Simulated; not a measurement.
# C3H6I2: results and run times by method

C3H6I2 (SMILES CC=CI.I) has 11 atoms, and is taken here as neutral and with spin multiplicity 1. A run at the r²SCAN-D4/def2-SVP level (124 basis functions) needed 2.5 s, on 2 threads of an Arm Neoverse V2. Every run below took under ten seconds.

Neighbour distances: C–I 2.11 Å, C–C 1.32 to 1.49 Å, I–H 1.57 Å, C–H 1.08 to 1.09 Å. No bond of normal length joins C3H5I and HI, which come within 3.68 Å. Single points, computed with an electronic-structure code. Hardware for each run: 2 threads of an Arm Neoverse V2.
- r²SCAN-D4 (def2-SVP, 124 functions; no search from other starts; core potential): 2.5 s; energy −713.36771 hartree
- HF (STO-3G, 75 functions): 0.86 s; energy −13817.03316 hartree

No cost ratio is given, since the runs differ in settings.

The r²SCAN-D4/def2-SVP run was launched with `dft run input.yaml --threads 2 --pin off --max-ram 4350MiB --events-out events.jsonl --progress --plain --runs-dir runs`.

Times are wall-clock times, each measured once on a host shared with other jobs, which makes it rough. The times of the program are those of a development build of December 2026. Unless noted, its times include a search for a lower state from other starts. The results hold for the settings shown, and need not be converged.
